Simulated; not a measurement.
# Zn8Te5S3 at 2 levels of theory: results, times and hardware

The system is a periodic cell of composition Zn8Te5S3. A run at the r²SCAN level (64 atoms, 1×1×1 shifted k mesh) finished in 2.4 min, on 7 threads of an Arm Neoverse V2. Every run below took under five minutes.

Cell: 64 atoms, space group P1, edges of 11.578 Å, angles of 90°, 24.25 Å³ per atom. Single points with forces, populations and analysis of states, computed with an electronic-structure code. Settings: a 1×1×1 shifted k mesh; no spin polarisation; symmetry off. Hardware for each run: 7 threads of an Arm Neoverse V2.

| Method | Basis | Gap (eV) | Largest force (eV/Å) | Wall time |
| --- | --- | --- | --- | --- |
| PBE | PAW, 420 eV | 2.29 | 3.093 | 92 s |
| r²SCAN | PAW, 500 eV | 2.74 | 3.072 | 2.4 min |

No cost ratio is given, since the runs differ in settings. The forces show that the atoms are well away from equilibrium.

Each time is the wall time of a single run on a host shared with other jobs, which makes it rough. The times of the program are those of a development build of December 2026. Gaps are read on the k mesh, which can miss the band edges. Results belong to these settings; their convergence is not shown here.
